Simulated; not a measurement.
# The cost of calculations on ZrC

The system is a crystal of composition ZrC. A relaxation of the atoms and part of the cell at the r²SCAN level (2 atoms, 12×12×13 k mesh) took 22 s, on 4 threads of an AMD EPYC 7R43 (Zen 3).

Starting cell: 2 atoms, space group R-3m, edges of 4.738 Å, angles of 33.5°, 14.46 Å³ per atom. Relaxation of cell and atoms, computed with an electronic-structure code. Settings: plane waves to 420 eV with PAW; an 8×8×8 k mesh; no spin polarisation. PBE took 25 s on 1 thread of an Arm Neoverse V1. Result: relaxed volume 13.03 Å³/atom, no gap.

Starting cell: 2 atoms, space group R-3m, edges of 3.383, 3.383 and 3.309 Å, angles of 59.3°, 120.7° and 120°, 13.23 Å³ per atom. Relaxation of the atoms and part of the cell, run with an electronic-structure code. Settings: plane waves to 500 eV with PAW; a 12×12×13 k mesh; no spin polarisation. r²SCAN took 22 s on 4 threads of an AMD EPYC 7R43 (Zen 3). Result: relaxed volume 13.37 Å³/atom, no gap.

The r²SCAN run was launched with `dft run input.yaml --threads 4 --pin off --max-ram 10240MiB --backend cpu --events-out ev --progress --plain --runs-dir out`.

Times are wall-clock times, each measured once on a host shared with other jobs, which makes it rough. The times of the program are those of a development build of December 2026. Results belong to these settings; their convergence is not shown here.
